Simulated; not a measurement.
# How long does RPA@PBE take for Au2Si2?

Au2Si2 has 4 atoms, and is taken here as neutral and with spin multiplicity 5, which need not be its ground state. A run at the RPA@PBE/def2-TZVP level (154 basis functions) finished in 11 s, on 4 threads of an Arm Neoverse N1, building on an earlier run. Every run below took under a minute.

Neighbour distances: Au–Si 2.39 Å, Si–Si 2.61 Å. Single points, run with an electronic-structure code. Settings: def2-TZVP (154 functions); unrestricted; no search from other starts; core potential; started from an earlier run. Each one ran with 4 threads of an Arm Neoverse N1.

| Method | Energy (hartree) | Correlation energy (hartree) | Wall time | Notes |
| --- | --- | --- | --- | --- |
| PBE-D4 | −850.23599 | – | 6.0 s |  |
| revPBE-D4 | −850.50304 | – | 6.0 s |  |
| r²SCAN-D4 | −850.49512 | – | 35 s |  |
| HF | −847.36496 | – | 10 s |  |
| PBE0-D4 | −850.17052 | – | 18 s |  |
| r²SCAN0-D4 | −850.35095 | – | 42 s |  |
| PBE-QIDH | −849.59889 | – | 36 s | 10 frozen orbitals |
| RPA@PBE | −848.76445 | −1.48180 | 11 s | 10 frozen orbitals |

No ratio to PBE-D4 is drawn for the higher levels, because of a start from an earlier run.

The RPA@PBE run was launched with `dft run in.yaml --threads 4 --pin off --events-out ev --progress --plain --max-ram 3916MiB`.

Times are wall-clock times, each measured once on a shared host, where other jobs can slow it. The times of the program are those of a development build of December 2026. The results hold for the settings shown, and need not be converged.
